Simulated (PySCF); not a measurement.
# Timings for C3H7NSi: PBE0 and B3LYP

C3H7NSi (SMILES N#CCC[SiH3]) has 12 atoms, and is taken here as neutral and with spin multiplicity 1. A run at the B3LYP/def2-TZVP level (203 basis functions) needed 8.4 s in PySCF, on 1 thread of an AMD EPYC 7B13 (Zen 3). Every run below took under ten seconds.

Neighbour distances include: Si–C 1.89 Å, C–N 1.16 Å, C–C 1.46 to 1.53 Å, Si–H 1.49 to 1.50 Å. NMR calculation, run with PySCF 2.14.0 (with in-house routines). Settings: pcSseg-1 (127 functions); density fitting. PBE0 took 8.9 s on 1 thread of an Intel Xeon Platinum 8375C (Ice Lake). Result: mean C shielding 135.4 ppm, mean H shielding 28.75 ppm, HOMO–LUMO gap 9.37 eV.

Another geometry was used too. Neighbour distances include: Si–C 1.91 Å, C–N 1.14 Å, C–C 1.44 to 1.53 Å, Si–H 1.46 to 1.47 Å. Single point, computed with PySCF 2.14.0 (with in-house routines). Settings: def2-TZVP (203 functions); density fitting; continuum solvent, acetonitrile. B3LYP took 8.4 s on 1 thread of an AMD EPYC 7B13 (Zen 3). Result: energy −462.86517 hartree, HOMO–LUMO gap 8.61 eV, dipole 5.27 D.

Times are wall-clock times, each measured once on a host shared with other jobs, which makes it rough. Results belong to these settings; their convergence is not shown here.
